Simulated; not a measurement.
# How long does CCSD(T) take for CuSi2H6?

CuSi2H6 has 9 atoms, and is taken here with a charge of −1 and with spin multiplicity 1. A run at the CCSD(T)/def2-TZVPPD level (265 basis functions) finished in 10 min, on 4 threads of an Arm Neoverse V1, building on an earlier run.

Neighbour distances: Cu–Si 2.33 Å, Si–H 1.52 Å. Single points, run with an electronic-structure code. Settings: no search from other starts. Hardware for each run: 4 threads of an Arm Neoverse V1.

| Method | Basis | Energy (hartree) | Correlation energy (hartree) | HOMO–LUMO gap (eV) | Wall time | Notes |
| --- | --- | --- | --- | --- | --- | --- |
| LDA | def2-TZVPD (188 functions) | −2218.07100 | – | 3.62 | 1.1 s | started from an earlier run |
| revPBE-D4 | def2-TZVPD (188 functions) | −2223.00966 | – | 3.63 | 1.9 s | started from an earlier run |
| B97M-V | def2-TZVPD (188 functions) | −2222.72042 | – | 3.86 | 9.0 s | started from an earlier run |
| r²SCAN-D4 | def2-TZVPD (188 functions) | −2223.13485 | – | 4.01 | 4.0 s | started from an earlier run |
| HF | STO-3G (42 functions) | −2194.89093 | – | 6.55 | 0.50 s |  |
| B3LYP-D4 | def2-TZVPD (188 functions) | −2223.31748 | – | 4.77 | 3.0 s | started from an earlier run |
| PBE0-D4 | def2-TZVPD (188 functions) | −2222.70992 | – | 5.14 | 2.9 s | started from an earlier run |
| ωB97M-V | def2-TZVPD (188 functions) | −2223.04240 | – | 8.03 | 10 s | started from an earlier run |
| PBE-QIDH | def2-TZVPD (188 functions) | −2222.23884 | – | – | 4.7 s | 19 frozen orbitals; started from an earlier run |
| MP2 | def2-TZVPD (188 functions) | −2221.06099 | −0.73498 | – | 2.5 s | 19 frozen orbitals; started from an earlier run |
| RPA@PBE | def2-TZVPD (188 functions) | −2221.36070 | −1.11565 | – | 4.1 s | 19 frozen orbitals; started from an earlier run |
| CCSD(T) | def2-TZVPPD (265 functions) | −2221.17163 | −0.84417 | – | 10 min | 19 frozen orbitals; started from an earlier run |

No ratio to LDA/def2-TZVPD is drawn for the higher levels, because of different settings or a start from an earlier run. The highest filled level lies above zero in at least one run, where the extra charge is then held only by the finite basis.

The CCSD(T)/def2-TZVPPD run was launched with `dft run in.yaml --threads 4 --pin off --events-out ev --progress --plain --max-ram 3916MiB`.

Times are wall-clock times, each measured once on a shared host, where other jobs can slow it. The program was a development build of December 2026, and later builds may differ in speed. Results belong to these settings; their convergence is not shown here.
